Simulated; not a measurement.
# How long does HSE06 take for In3Ga13As16?

The system is an interface cell of composition In3Ga13As16. A run at the HSE06 level (32 atoms, 4×4×1 k mesh) finished in 49 s, on one NVIDIA GB200 GPU and 8 threads of an Arm Neoverse V2.

Cell: 32 atoms, edges of 4.304, 4.304 and 43.169 Å, angles of 90°. Single points with forces, populations and analysis of states, run with an electronic-structure code. Settings: a 4×4×1 k mesh; no spin polarisation. Each one ran with one NVIDIA GB200 GPU and 8 threads of an Arm Neoverse V2.
- r²SCAN (plane waves to 500 eV with PAW): 3.7 s; gap 0.07 eV, largest force 0.035 eV/Å
- HSE06 (plane waves to 420 eV with PAW): 49 s; gap 0.22 eV, largest force 0.010 eV/Å

No cost ratio is given, since the runs differ in settings.

The HSE06 run was launched with `dft run in.yaml --threads 8 --pin off --max-ram 118750MiB --runs-dir r --events-out ev --progress --plain --backend cuda --devices 0, --max-vram 170GiB`.

Each time is the wall time of a single run on a shared host, where other jobs can slow it. Other jobs may have used the GPU too. The program was a development build of December 2026, and later builds may differ in speed. Gaps lie between the cell's highest filled and lowest empty level on the k mesh. The results hold for the settings shown, and need not be converged.
